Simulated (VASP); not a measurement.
# What PBE and r²SCAN cost for Sr2Ti2O5

The system is a crystal of composition Sr2Ti2O5. A run at the r²SCAN level (9 atoms, 4×4×4 k mesh) finished in 29 min in VASP, with 1 MPI rank on an Intel Xeon.

Cell: 9 atoms, space group Cmmm, edges of 5.574, 5.574 and 3.940 Å, angles of 90°, 90° and 91°, 13.60 Å³ per atom. Single points with forces and stress, computed with VASP 6.6.1.

| Method | Basis | k mesh | Gap (eV) | Pressure (GPa) | Largest force (eV/Å) | Wall time | Hardware | Notes |
| --- | --- | --- | --- | --- | --- | --- | --- | --- |
| LDA | PAW (O, Sr_sv, Ti_sv), 600 eV | 8×8×10 | none | −10.7 | 0.501 | 10 min | 1 MPI rank, Intel Xeon (Emerald Rapids) | no spin polarisation |
| PBE+U | PAW (O, Sr_sv, Ti_sv), 600 eV | 6×6×6 | none | 2.1 | 0.906 | 10 min | 1 MPI rank, AMD EPYC 7R13 (Zen 3) | U = 4 eV on Ti; no spin polarisation |
| r²SCAN | PAW (O, Sr_sv, Ti_sv), 660 eV | 4×4×4 | none | −4.2 | 0.050 | 29 min | 1 MPI rank, Intel Xeon | spin-polarised; also populations |

No ratio to PBE+U is drawn for r²SCAN, since the runs differ in hardware and settings. The time of r²SCAN includes a first step with PBE, which took 8.8 min. A busy host probably lengthened the run of PBE+U.

Each step of the r²SCAN run was launched with `mpirun -np 1 vasp_std > vasp.out`.

Times are wall-clock times, each measured once on a host shared with other jobs, which makes it rough. Results belong to these settings; their convergence is not shown here.
